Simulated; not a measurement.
# GaHOCl: results and run times by method

GaHOCl has 4 atoms, and is taken here with a charge of +1 and with spin multiplicity 3, which need not be its ground state. A run at the CCSDT(Q)/cc-pVDZ level (64 basis functions) finished in 1.8 min, on 1 thread of an Intel Xeon Platinum 8581C (Emerald Rapids). Every run below took under five minutes.

Neighbour distances: Ga–Cl 2.49 Å, Ga–O 2.04 Å, Ga–H 1.65 Å. Single points, computed with an electronic-structure code. Settings: cc-pVDZ (64 functions). Each one ran with 1 thread of an Intel Xeon Platinum 8581C (Emerald Rapids).

| Method | Energy (hartree) | Correlation energy (hartree) | Wall time | Notes |
| --- | --- | --- | --- | --- |
| PBE | −2459.85955 | – | 6.0 s | unrestricted |
| r²SCAN | −2460.33105 | – | 8.0 s | unrestricted; also forces |
| HF | −2457.77875 | – | 8.5 s | unrestricted |
| B3LYP | −2460.47280 | – | 4.8 s | unrestricted |
| r²SCAN0 | −2460.28355 | – | 13 s | unrestricted |
| r²SCANh | −2460.31126 | – | 9.0 s | unrestricted |
| B2PLYP | −2459.78268 | – | 11 s | 20 frozen orbitals; unrestricted |
| MP2 | −2458.08471 | −0.31514 | 9.0 s | 20 frozen orbitals; restricted open-shell |
| RPA@PBE | −2458.30019 | −0.60256 | 9.5 s | 20 frozen orbitals; unrestricted |
| CCSD(T) | −2458.14196 | −0.36321 | 38 s | 20 frozen orbitals; unrestricted; also forces |
| CCSDT(Q) | −2458.14638 | −0.36762 | 1.8 min | 20 frozen orbitals; unrestricted |

No ratio to PBE is drawn for the higher levels, because of different settings or searches for a lower state. CCSDT(Q) lies 4.42 millihartree below CCSD(T). The T1 diagnostic reaches 0.048, so coupled cluster is less dependable here than usual.

The CCSDT(Q) run was launched with `dft run in.yaml --threads 1 --pin off --events-out ev --progress --plain --max-ram 2393MiB`.

Times are wall-clock times, each measured once on a shared host, where other jobs can slow it. The times of the program are those of a development build of December 2026. Unless noted, its times include a search for a lower state from other starts. Results belong to these settings; their convergence is not shown here.
